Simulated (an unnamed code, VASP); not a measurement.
What r²SCAN cost for Sr2NBr

The system is a crystal of composition Sr2NBr. A relaxation of cell and atoms at the r²SCAN level (4 atoms, 5×5×5 k mesh) needed 32 s in the unnamed code, on 1 thread of an Intel Xeon 6975P-C (Granite Rapids).

Starting cell: 4 atoms, space group R-3m, edges of 3.956, 3.956 and 7.445 Å, angles of 105.4°, 105.4° and 60°, 24.01 Å³ per atom. Relaxation of cell and atoms, computed with the unnamed code. Settings: plane waves to 500 eV with PAW; a 5×5×5 k mesh; no spin polarisation. r²SCAN took 32 s on 1 thread of an Intel Xeon 6975P-C (Granite Rapids). Result: relaxed volume 24.53 Å³/atom, gap 2.42 eV.

Another cell: 4 atoms, space group R-3m, edges of 7.625 Å, angles of 29.9°, 24.37 Å³ per atom. Single point with forces and stress, computed with VASP 6.6.1. Settings: plane waves to 520 eV with PAW (Br, N, Sr_sv); an 8×8×8 k mesh; no spin polarisation; PBE. Result: gap 1.91 eV, pressure 1.4 GPa, largest force 0.031 eV/Å.

The r²SCAN run was launched with:
    dft run input.yaml --threads 1 --pin off --max-ram 2560MiB --backend cpu --events-out ev --progress --plain --runs-dir out

Each time is the wall time of a single run on a host shared with other jobs, which makes it rough. The unnamed code was a development build of December 2026, and later builds may differ in speed. Gaps are read on the k mesh, which can miss the band edges. The results hold for the settings shown, and need not be converged.
